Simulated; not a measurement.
# What HF and r²SCAN cost for CH10N2O2Si2

CH10N2O2Si2 (SMILES CO[SiH](N)O[SiH2]N) has 17 atoms, and is taken here as neutral and with spin multiplicity 1. A run at the r²SCAN-D4/def2-SVP level (156 basis functions) needed 2.8 s, on 4 threads of an Arm Neoverse V1. Every run below took under ten seconds.

Neighbour distances include: Si–O 1.61 to 1.62 Å, Si–N 1.72 to 1.73 Å, C–O 1.40 Å, Si–H 1.46 to 1.47 Å. Single points, run with an electronic-structure code. Each one ran with 4 threads of an Arm Neoverse V1.
- r²SCAN-D4 (def2-SVP, 156 functions; no search from other starts): 2.8 s; energy −882.60510 hartree
- HF (STO-3G, 53 functions): 0.24 s; energy −869.70261 hartree

No cost ratio is given, since the runs differ in settings.

The r²SCAN-D4/def2-SVP run was launched with `dft run input.yaml --threads 4 --pin off --max-ram 7830MiB --events-out events.jsonl --progress --plain --runs-dir runs`.

Times are wall-clock times, each measured once on a host shared with other jobs, which makes it rough. The times of the program are those of a development build of December 2026. Unless noted, its times include a search for a lower state from other starts. The results hold for the settings shown, and need not be converged.
